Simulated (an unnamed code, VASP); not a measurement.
# Rb2Y: results and run times by method

The system is a crystal of composition Rb2Y. A run at the r²SCAN level (6 atoms, 8×8×4 k mesh) finished in 16 min in VASP, with 4 MPI ranks on an Intel Xeon Platinum 8488C (Sapphire Rapids).

Starting cell: 6 atoms, space group P4/nmm, edges of 4.931, 4.931 and 16.018 Å, angles of 90°, 64.90 Å³ per atom. Relaxation of cell and atoms, computed with the unnamed code. Settings: plane waves to 420 eV with PAW; an 8×8×4 k mesh; no spin polarisation; PBE. Result: relaxed volume 65.92 Å³/atom, no gap.

Another cell: 6 atoms, space group P4/nmm, edges of 4.963, 4.963 and 16.055 Å, angles of 90°, 65.92 Å³ per atom. Single point with forces, stress and fields on a grid, computed with VASP 6.6.1. Settings: plane waves to 550 eV with PAW (Rb_sv, Y_sv); an 8×8×4 k mesh; no spin polarisation. r²SCAN took 16 min with 4 MPI ranks on an Intel Xeon Platinum 8488C (Sapphire Rapids). Result: no gap, pressure 0.0 GPa, largest force 0.010 eV/Å.

The time of r²SCAN includes a first step with PBE, which took 3.9 min.

Each step of the r²SCAN run was launched with `mpirun -np 4 vasp_std > vasp.out`.

Each time is the wall time of a single run on a shared host, where other jobs can slow it. The results hold for the settings shown, and need not be converged.
